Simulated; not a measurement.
# C2H5AlFGa at 2 levels of theory: results, times and hardware

C2H5AlFGa has 10 atoms, and is taken here as neutral and with spin multiplicity 1. A run at the r²SCAN-D4/def2-SVP level (117 basis functions) needed 2.4 s, on 2 threads of an Arm Neoverse V2. Every run below took under ten seconds.

Neighbour distances include: Ga–C 2.29 Å, Al–F 1.72 Å, Al–C 2.27 Å, C–C 1.36 Å. Single points, computed with an electronic-structure code. Each one ran with 2 threads of an Arm Neoverse V2.
- r²SCAN-D4 (def2-SVP, 117 functions; no search from other starts): 2.4 s; energy −2345.78036 hartree
- HF (STO-3G, 47 functions): 0.80 s; energy −2315.58009 hartree

No ratio is drawn from the two times, since the runs differ in settings.

The r²SCAN-D4/def2-SVP run was launched with `dft run input.yaml --threads 2 --pin off --max-ram 4350MiB --events-out events.jsonl --progress --plain --runs-dir runs`.

Times are wall-clock times, each measured once on a host shared with other jobs, which makes it rough. The program was a development build of December 2026, and later builds may differ in speed. Unless noted, its times include a search for a lower state from other starts. The results hold for the settings shown, and need not be converged.
